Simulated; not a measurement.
# The cost of calculations on AlPH5O2Cl

AlPH5O2Cl has 10 atoms, and is taken here as neutral and with spin multiplicity 1. A geometry optimisation at the B3LYP-D4/def2-SVP level (107 basis functions) finished in 27 s, on 2 threads of an Arm Neoverse V2. Every run below took under five minutes.

Neighbour distances at the start: Al–Cl 2.09 Å, Al–O 1.69 to 1.75 Å, P–H 1.43 to 1.44 Å, O–H 0.96 Å. No bond of normal length joins AlH2O2Cl and PH3, which come within 2.22 Å. Geometry optimisation, run with an electronic-structure code. Settings: def2-SVP (107 functions). B3LYP-D4 took 27 s on 2 threads of an Arm Neoverse V2. Result: energy −1197.22564 hartree, dipole 3.66 D.

Neighbour distances at the start: Al–Cl 2.20 Å, Al–O 1.72 Å, P–H 1.44 Å, O–H 0.97 Å. No bond of normal length joins AlH2O2Cl and PH3, which come within 2.43 Å. Geometry optimisation, run with an electronic-structure code. Settings: def2-SVP (107 functions). revPBE took 90 s on 2 threads of an Arm Neoverse V2. Result: energy −1196.89770 hartree, dipole 0.86 D.

The B3LYP-D4 run was launched with `dft run input.yaml --threads 2 --pin off --max-ram 3072MiB --backend cpu --events-out ev --progress --plain --runs-dir out`.

Times are wall-clock times, each measured once on a shared host, where other jobs can slow it. The times of the program are those of a development build of December 2026. Unless noted, its times include a search for a lower state from other starts. Results belong to these settings; their convergence is not shown here.
